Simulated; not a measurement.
# What PBE and MP2 cost for Ge4Te

Ge4Te has 5 atoms, and is taken here as neutral and with spin multiplicity 3, which need not be its ground state. A run at the MP2/def2-TZVP level (242 basis functions) needed 18 s, on 4 threads of an Arm Neoverse V2, building on an earlier run.

Neighbour distances: Ge–Te 2.78 Å, Ge–Ge 2.51 Å. Single points, run with an electronic-structure code. Settings: def2-TZVP (242 functions); unrestricted; no search from other starts; core potential; started from an earlier run. Each one ran with 4 threads of an Arm Neoverse V2.

| Method | Energy (hartree) | Correlation energy (hartree) | Wall time | Notes |
| --- | --- | --- | --- | --- |
| PBE-D4 | −8574.91567 | – | 7.5 s |  |
| r²SCAN-D4 | −8576.21467 | – | 18 s |  |
| BHLYP-D4 | −8576.00681 | – | 16 s |  |
| PBE0-D4 | −8575.12367 | – | 16 s |  |
| MP2 | −8569.94907 | −1.42231 | 18 s | 40 frozen orbitals |

No ratio to PBE-D4 is drawn for the higher levels, because of a start from an earlier run.

The MP2 run was launched with `dft run in.yaml --threads 4 --pin off --events-out ev --progress --plain --max-ram 4787MiB`.

Times are wall-clock times, each measured once on a host shared with other jobs, which makes it rough. The program was a development build of December 2026, and later builds may differ in speed. The results hold for the settings shown, and need not be converged.
